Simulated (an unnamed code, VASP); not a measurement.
# The cost of calculations on AgSi24O48

The system is a supercell of composition AgSi24O48 with a charge of +1 per cell. A run at the HSE06 level (73 atoms, 1×1×1 shifted k mesh) took 34 s in the unnamed code, on one NVIDIA GB300 GPU and 8 threads of an Arm Neoverse V2.

Cell: 73 atoms, edges of 9.902, 9.902 and 10.886 Å, angles of 90°, 90° and 120°, 12.66 Å³ per atom. Single points with forces, populations and analysis of states, run with the unnamed code. Settings: a 1×1×1 shifted k mesh; no spin polarisation; symmetry off.

| Method | Basis | Gap (eV) | Largest force (eV/Å) | Wall time | Hardware |
| --- | --- | --- | --- | --- | --- |
| LDA | PAW, 420 eV | 4.44 | 0.271 | 2.5 s | 1 × NVIDIA H100 + 4 threads, AMD EPYC 7R13 (Zen 3) |
| PBE | PAW, 420 eV | 4.63 | 0.154 | 2.4 s | 1 × NVIDIA H100 + 4 threads, AMD EPYC 7R13 (Zen 3) |
| r²SCAN | PAW, 500 eV | 5.18 | 0.220 | 4.5 s | 1 × NVIDIA H100 + 4 threads, AMD EPYC 7R13 (Zen 3) |
| HSE06 | PAW, 420 eV | 6.55 | 0.306 | 34 s | 1 × NVIDIA GB300 + 8 threads, Arm Neoverse V2 |
| PBE0 | PAW, 420 eV | 7.33 | 0.314 | 17 s | 1 × NVIDIA H100 + 4 threads, AMD EPYC 7R13 (Zen 3) |

No ratio to PBE is drawn for r²SCAN, HSE06 or PBE0, because of different hardware or settings or a GPU on a shared host. From PBE to HSE06 the gap goes from 4.63 to 6.55 eV.

Cell: 73 atoms, edges of 9.902, 9.902 and 10.886 Å, angles of 90°, 90° and 120°, 12.66 Å³ per atom. Its atoms' positions may differ from those above. Single points with forces and stress, run with VASP 6.6.1. Settings: no spin polarisation.

| Method | Basis | k mesh | Largest force (eV/Å) | Hardware | Notes |
| --- | --- | --- | --- | --- | --- |
| PBE | PAW (Ag, O, Si), 520 eV | 1×1×1 shifted | 0.148 | 1 MPI rank, Intel Xeon | symmetry off |
| r²SCAN | PAW (Ag, O, Si), 580 eV | 1×1×1 shifted | 0.222 | 1 MPI rank, Intel Xeon | symmetry off |
| HSE06 | PAW (Ag, O, Si), 520 eV | 1×1×1 | 0.319 | 1 × NVIDIA H100 + 4 MPI ranks, AMD EPYC 7R13 (Zen 3) | PRECFOCK = Fast |

The HSE06 (unnamed code) run was launched with `dft run in.yaml --threads 8 --pin off --max-ram 118750MiB --runs-dir r --events-out ev --progress --plain --backend cuda --devices 0,`.

Times are wall-clock times, each measured once on a host shared with other jobs, which makes it rough. Other jobs may have used the GPU too. The times of the unnamed code are those of a development build of December 2026. Gaps lie between the cell's highest filled and lowest empty level on the k mesh. The 1×1×1 mesh is coarse, and a denser one would cost more. The results hold for the settings shown, and need not be converged.
